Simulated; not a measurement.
The cost of calculations on CH5FSSi2

CH5FSSi2 (SMILES F[SiH]1[SiH2]CS1) has 10 atoms, and is taken here as neutral and with spin multiplicity 1. A run at the CCSD(T)/def2-TZVPP level (258 basis functions) took 2.6 min, on 4 threads of an Arm Neoverse V1. Every run below took under five minutes.

Neighbour distances include: Si–S 2.14 Å, Si–Si 2.32 Å, Si–F 1.60 Å, C–S 1.84 Å. Single points, run with an electronic-structure code. Each run used 4 threads of an Arm Neoverse V1.

Method     Basis                       Energy (hartree)  Correlation energy (hartree)  HOMO–LUMO gap (eV)  Dipole (D)  Wall time  Notes
PBE-D4     def2-TZVPP (258 functions)  −1117.69681       –                             4.62                1.81        2.9 s      also forces
r²SCAN-D4  def2-TZVPP (258 functions)  −1118.16620       –                             5.12                1.90        6.0 s      also forces
PBE0-D4    def2-TZVPP (258 functions)  −1117.79182       –                             6.63                –           3.9 s
ωB97M-V    def2-TZVPP (258 functions)  −1118.19722       –                             10.50               1.90        14 s       also forces
ωB97X-V    def2-TZVPP (258 functions)  −1118.11234       –                             10.95               –           9.0 s
B2PLYP     def2-TZVPP (258 functions)  −1117.84768       –                             –                   –           6.5 s      17 frozen orbitals
MP2        def2-QZVPP (474 functions)  −1116.72249       −0.89929                      –                   –           25 s       17 frozen orbitals
CCSD(T)    def2-TZVPP (258 functions)  −1116.70302       −0.91550                      –                   –           2.6 min    17 frozen orbitals

On like hardware and at like settings, r²SCAN-D4/def2-TZVPP took about 2.1 times as long as PBE-D4/def2-TZVPP, and ωB97M-V/def2-TZVPP about 4.6 times. No ratio to PBE-D4/def2-TZVPP is drawn for the other higher levels, since the runs differ in settings.

The CCSD(T)/def2-TZVPP run was launched with:
    dft run in.yaml --threads 4 --pin off --events-out ev --progress --plain --max-ram 10444MiB

Times are wall-clock times, each measured once on a shared host, where other jobs can slow it. The times of the program are those of a development build of December 2026. Unless noted, its times include a search for a lower state from other starts. The results hold for the settings shown, and need not be converged.
